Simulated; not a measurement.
# C2H3BN: results and run times by method

C2H3BN has 7 atoms, and is taken here with a charge of −1 and with spin multiplicity 1. A run at the CCSD(T)/def2-TZVPPD level (199 basis functions) took 49 s, on 2 threads of an Arm Neoverse V2. Every run below took under a minute.

Neighbour distances: C–N 1.30 to 1.33 Å, B–N 1.57 Å, B–C 1.48 Å, C–H 1.09 Å. Single points, computed with an electronic-structure code. Settings: def2-TZVPPD (199 functions). Hardware for each run: 2 threads of an Arm Neoverse V2.
- PBE-D4: 2.0 s; energy −157.36335 hartree
- r²SCAN-D4: 4.3 s; energy −157.46461 hartree
- B3LYP-D4: 2.5 s; energy −157.57661 hartree
- PBE0-D4: 2.3 s; energy −157.36655 hartree, HOMO–LUMO gap 3.57 eV
- ωB97M-V: 8.0 s; energy −157.49306 hartree
- CCSD(T) (4 frozen orbitals): 49 s; energy −157.20552 hartree, correlation energy −0.69194 hartree

On like hardware and at like settings, r²SCAN-D4 took about 2.1 times as long as PBE-D4, ωB97M-V about 4.0 times and CCSD(T) about 25 times. The highest filled level lies above zero in at least one run, where the extra charge is then held only by the finite basis.

The CCSD(T) run was launched with `dft run in.yaml --threads 2 --pin off --events-out ev --progress --plain --max-ram 4352MiB`.

Each time is the wall time of a single run on a host shared with other jobs, which makes it rough. The program was a development build of December 2026, and later builds may differ in speed. Unless noted, its times include a search for a lower state from other starts. The results hold for the settings shown, and need not be converged.
